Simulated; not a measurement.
What r²SCAN and BHLYP cost for CH2BNO

CH2BNO (SMILES N=CB=O) has 6 atoms, and is taken here as neutral and with spin multiplicity 1. A geometry optimisation at the BHLYP-D4/def2-SVP level (66 basis functions) finished in 9.6 s, on 1 thread of an Arm Neoverse V1. Every run below took under a minute.

Neighbour distances at the start include: C–N 1.26 Å, B–O 1.19 Å, B–C 1.56 Å, N–H 1.02 Å. Geometry optimisations, run with an electronic-structure code.

Method     Basis                     Energy (hartree)  Dipole (D)  Wall time  Hardware                    Notes
r²SCAN-D4  def2-SVPD (99 functions)  −193.90740        1.50        12 s       2 threads, Arm Neoverse V2
BHLYP-D4   def2-SVP (66 functions)   −193.90209        1.35        9.6 s      1 thread, Arm Neoverse V1   no search from other starts

No ratio is drawn from the two times, since the runs differ in hardware and settings.

The BHLYP-D4/def2-SVP run was launched with:
    dft run input.yaml --threads 1 --pin off --max-ram 2048MiB --backend cpu --events-out ev --progress --plain --runs-dir out

Each time is the wall time of a single run on a host shared with other jobs, which makes it rough. The times of the program are those of a development build of December 2026. Unless noted, its times include a search for a lower state from other starts. The results hold for the settings shown, and need not be converged.
